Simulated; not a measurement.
# What PBEsol and HSE06 cost for Be31MnSe32

The system is a supercell of composition Be31MnSe32 with a charge of +1 per cell. A run at the HSE06 level (64 atoms, 1×1×1 shifted k mesh) needed 22 s, on one NVIDIA GB200 GPU and 8 threads of an Arm Neoverse V2. Every run below took under a minute.

Cell: 64 atoms, edges of 10.258 Å, angles of 90°, 16.86 Å³ per atom. Single point with forces, populations and analysis of states, computed with an electronic-structure code. Settings: plane waves to 420 eV with PAW; a 1×1×1 shifted k mesh; no spin polarisation; symmetry off. HSE06 took 22 s on one NVIDIA GB200 GPU and 8 threads of an Arm Neoverse V2. Result: gap 2.55 eV, largest force 0.437 eV/Å.

Starting cell: 64 atoms, edges of 10.258 Å, angles of 90°, 16.86 Å³ per atom. Its atoms' positions may differ from those above. Relaxation of the atoms, run with an electronic-structure code. Further output: populations. Settings: plane waves to 420 eV with PAW; a 1×1×1 shifted k mesh; spin-polarised; symmetry off. PBEsol took 7.8 s on one NVIDIA GB200 GPU and 8 threads of an Arm Neoverse V2. Result: gap 0.03 eV, net moment 4.00 μB.

The HSE06 run was launched with `dft run in.yaml --threads 8 --pin off --max-ram 118750MiB --runs-dir r --events-out ev --progress --plain --backend cuda --devices 0, --max-vram 170GiB`.

Each time is the wall time of a single run on a shared host, where other jobs can slow it. Other jobs may have used the GPU too. The times of the program are those of a development build of December 2026. With spin, its times can include a search for a lower state. Gaps lie between the cell's highest filled and lowest empty level on the k mesh. The results hold for the settings shown, and need not be converged.
